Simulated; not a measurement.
The cost of calculations on TaAl47O72

The system is a supercell of composition TaAl47O72 with a charge of +1 per cell. A run at the HSE06 level (120 atoms, 1×1×1 k mesh) took 72 s, on one NVIDIA H100 GPU and 4 threads of an AMD EPYC 7R13 (Zen 3).

Cell: 120 atoms, edges of 9.548, 9.548 and 13.014 Å, angles of 90°, 90° and 120°, 8.56 Å³ per atom. Single points with forces, populations and analysis of states, computed with an electronic-structure code. Settings: spin-polarised. Hardware for each run: one NVIDIA H100 GPU and 4 threads of an AMD EPYC 7R13 (Zen 3).

Method  Basis        k mesh         Gap (eV)  Largest force (eV/Å)  Net moment (μB)  Wall time  Notes
PBE     PAW, 420 eV  1×1×1 shifted  0.32      0.170                 1.00             10 s       symmetry off
PBEsol  PAW, 420 eV  1×1×1          0.22      0.046                 1.00             8.6 s
r²SCAN  PAW, 500 eV  1×1×1 shifted  0.83      0.152                 1.00             16 s       symmetry off
HSE06   PAW, 420 eV  1×1×1          2.01      0.113                 1.00             72 s

No ratio to PBE is drawn for r²SCAN or HSE06, since the runs differ in settings. The gap is 1.79 eV wider with HSE06 than with PBEsol.

The HSE06 run was launched with:
    dft run in.yaml --threads 4 --pin off --max-ram 61750MiB --runs-dir r --events-out ev --progress --plain --backend cuda --devices 0, --max-vram 37GiB

Times are wall-clock times, each measured once on a shared host, where other jobs can slow it. Other jobs may have used the GPU too. The program was a development build of December 2026, and later builds may differ in speed. With spin, its times can include a search for a lower state. Gaps lie between the cell's highest filled and lowest empty level on the k mesh. The 1×1×1 mesh is coarse, and a denser one would cost more. Results belong to these settings; their convergence is not shown here.
